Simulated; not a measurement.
# Timings for CH7FSiSn: PBE, CCSD(T) and more

CH7FSiSn (SMILES C[SiH2][SnH2][F]) has 11 atoms, and is taken here as neutral and with spin multiplicity 1. A run at the CCSD(T)/def2-TZVPP level (252 basis functions) finished in 56 s, on 4 threads of an AMD EPYC 9R45 (Zen 5). Every run below took under a minute.

Neighbour distances include: Sn–Si 2.57 Å, Sn–F 1.94 Å, Si–C 1.87 Å, Sn–H 1.71 Å. Single points, computed with an electronic-structure code. Settings: core potential. Each run used 4 threads of an AMD EPYC 9R45 (Zen 5).

| Method | Basis | Energy (hartree) | Correlation energy (hartree) | HOMO–LUMO gap (eV) | Dipole (D) | Wall time | Notes |
| --- | --- | --- | --- | --- | --- | --- | --- |
| PBE-D4 | def2-TZVPP (252 functions) | −645.74521 | – | 5.05 | 2.70 | 1.0 s | also forces |
| r²SCAN-D4 | def2-TZVPP (252 functions) | −646.04191 | – | 5.61 | 2.80 | 1.6 s | also forces |
| PBE0-D4 | def2-TZVPP (252 functions) | −645.79439 | – | 6.96 | – | 1.1 s |  |
| ωB97M-V | def2-TZVPP (252 functions) | −645.91902 | – | 10.57 | 2.89 | 3.8 s | also forces |
| ωB97X-V | def2-TZVPP (252 functions) | −645.94673 | – | 11.05 | – | 2.8 s |  |
| B2PLYP | def2-TZVPP (252 functions) | −645.62517 | – | – | – | 2.0 s | 11 frozen orbitals |
| MP2 | def2-QZVPP (476 functions) | −644.93362 | −1.14746 | – | – | 6.5 s | 11 frozen orbitals |
| CCSD(T) | def2-TZVPP (252 functions) | −644.72231 | −0.95447 | – | – | 56 s | 11 frozen orbitals |

On like hardware and at like settings, r²SCAN-D4/def2-TZVPP took about 1.6 times as long as PBE-D4/def2-TZVPP, and ωB97M-V/def2-TZVPP about 3.8 times. No ratio to PBE-D4/def2-TZVPP is drawn for the other higher levels, since the runs differ in settings.

The CCSD(T)/def2-TZVPP run was launched with `dft run in.yaml --threads 4 --pin off --events-out ev --progress --plain --max-ram 10444MiB`.

Each time is the wall time of a single run on a host shared with other jobs, which makes it rough. The program was a development build of December 2026, and later builds may differ in speed. Unless noted, its times include a search for a lower state from other starts. Results belong to these settings; their convergence is not shown here.
